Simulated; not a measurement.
# The cost of calculations on AlSi64

The system is a supercell of composition AlSi64 with a charge of +3 per cell. A run at the HSE06 level (65 atoms, 1×1×1 shifted k mesh) finished in 13 s, on one NVIDIA GB200 GPU and 8 threads of an Arm Neoverse V2. Every run below took under a minute.

Cell: 65 atoms, edges of 10.866 Å, angles of 90°, 19.74 Å³ per atom. Single point with forces, populations and analysis of states, computed with an electronic-structure code. Settings: plane waves to 420 eV with PAW; a 1×1×1 shifted k mesh; no spin polarisation; symmetry off. HSE06 took 13 s on one NVIDIA GB200 GPU and 8 threads of an Arm Neoverse V2. Result: gap 0.92 eV, largest force 0.104 eV/Å.

Starting cell: 65 atoms, edges of 10.866 Å, angles of 90°, 19.74 Å³ per atom. Its atoms' positions may differ from those above. Relaxation of the atoms, computed with an electronic-structure code. Further output: populations. Settings: plane waves to 420 eV with PAW; a 1×1×1 shifted k mesh; no spin polarisation; symmetry off. PBEsol took 4.5 s on one NVIDIA GB200 GPU and 8 threads of an Arm Neoverse V2. Result: gap 0.33 eV.

The HSE06 run was launched with `dft run in.yaml --threads 8 --pin off --max-ram 118750MiB --runs-dir r --events-out ev --progress --plain --backend cuda --devices 0, --max-vram 170GiB`.

Times are wall-clock times, each measured once on a host shared with other jobs, which makes it rough. Other jobs may have used the GPU too. The program was a development build of December 2026, and later builds may differ in speed. Gaps lie between the cell's highest filled and lowest empty level on the k mesh. The results hold for the settings shown, and need not be converged.
